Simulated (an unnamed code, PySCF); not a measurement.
# The cost of calculations on C5H4N2OSe

C5H4N2OSe (SMILES COc1c[se]c(C#N)n1) has 13 atoms, and is taken here as neutral and with spin multiplicity 1. A run at the CCSD(T)/def2-SVP level (164 basis functions) needed 68 s in the unnamed code, on 4 threads of an Arm Neoverse V2.

Neighbour distances include: C–Se 1.84 to 1.89 Å, C–O 1.34 to 1.42 Å, C–N 1.17 to 1.36 Å, C–C 1.39 to 1.42 Å. Single points, computed with the unnamed code. Each run used 4 threads of an Arm Neoverse V2.
- MP2 (def2-TZVPP, 352 functions; 17 frozen orbitals): 13 s; energy −2777.03995 hartree, correlation energy −1.68568 hartree
- CCSD(T) (def2-SVP, 164 functions; 17 frozen orbitals): 68 s; energy −2776.09340 hartree, correlation energy −1.47079 hartree

No ratio is drawn from the two times, since the runs differ in settings.

Another geometry was used too. Neighbour distances include: C–Se 1.84 to 1.90 Å, C–O 1.34 to 1.42 Å, C–N 1.15 to 1.34 Å, C–C 1.38 to 1.40 Å. TDDFT calculation with polarisability and fields on a grid, run with PySCF 2.14.0 (with in-house routines). Settings: def2-SVPD (236 functions); density fitting; PBE0 (6 singlets and 2 triplets). Result: lowest singlet excitation 3.88 eV, HOMO–LUMO gap 4.45 eV.

Neighbour distances include: C–Se 1.84 to 1.90 Å, C–O 1.34 to 1.42 Å, C–N 1.15 to 1.34 Å, C–C 1.38 to 1.40 Å. Single point, run with the unnamed code. Settings: def2-SVP (164 functions); no search from other starts. r²SCAN-D4 took 2.1 s on 4 threads of an Arm Neoverse V2. Result: energy −2778.38800 hartree.

The CCSD(T)/def2-SVP run was launched with `dft run input.yaml --threads 4 --pin off --max-ram 7830MiB --events-out events.jsonl --progress --plain --runs-dir runs`.

Times are wall-clock times, each measured once on a shared host, where other jobs can slow it. The unnamed code was a development build of December 2026, and later builds may differ in speed. Unless noted, its times include a search for a lower state from other starts. Results belong to these settings; their convergence is not shown here.
